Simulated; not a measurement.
# MgNH5OClF: results and run times by method

MgNH5OClF has 10 atoms, and is taken here as neutral and with spin multiplicity 1. A geometry optimisation at the B3LYP-D4/def2-SVP level (103 basis functions) finished in 80 s, on 2 threads of an Arm Neoverse V1.

Neighbour distances at the start include: Mg–Cl 2.21 Å, Mg–N 2.07 Å, F–H 0.92 Å, O–H 0.97 Å. No bond of normal length joins MgNH2Cl, HF and H2O, which come within 2.25 Å. Geometry optimisation, run with an electronic-structure code. Settings: def2-SVP (103 functions). B3LYP-D4 took 80 s on 2 threads of an Arm Neoverse V1. Result: energy −892.96646 hartree, dipole 5.02 D.

Neighbour distances at the start include: Mg–Cl 2.21 Å, Mg–N 2.07 Å, F–H 0.92 Å, O–H 0.98 Å. No bond of normal length joins MgNH2Cl, HF and H2O, which come within 2.25 Å. Geometry optimisation, run with an electronic-structure code. Settings: def2-SVP (103 functions). PBE-D4 took 31 s on 2 threads of an Intel Xeon Platinum 8375C (Ice Lake). Result: energy −892.36009 hartree, dipole 4.88 D.

The B3LYP-D4 run was launched with `dft run input.yaml --threads 2 --pin off --max-ram 3072MiB --backend cpu --events-out ev --progress --plain --runs-dir out`.

Times are wall-clock times, each measured once on a host shared with other jobs, which makes it rough. The program was a development build of December 2026, and later builds may differ in speed. Unless noted, its times include a search for a lower state from other starts. Results belong to these settings; their convergence is not shown here.
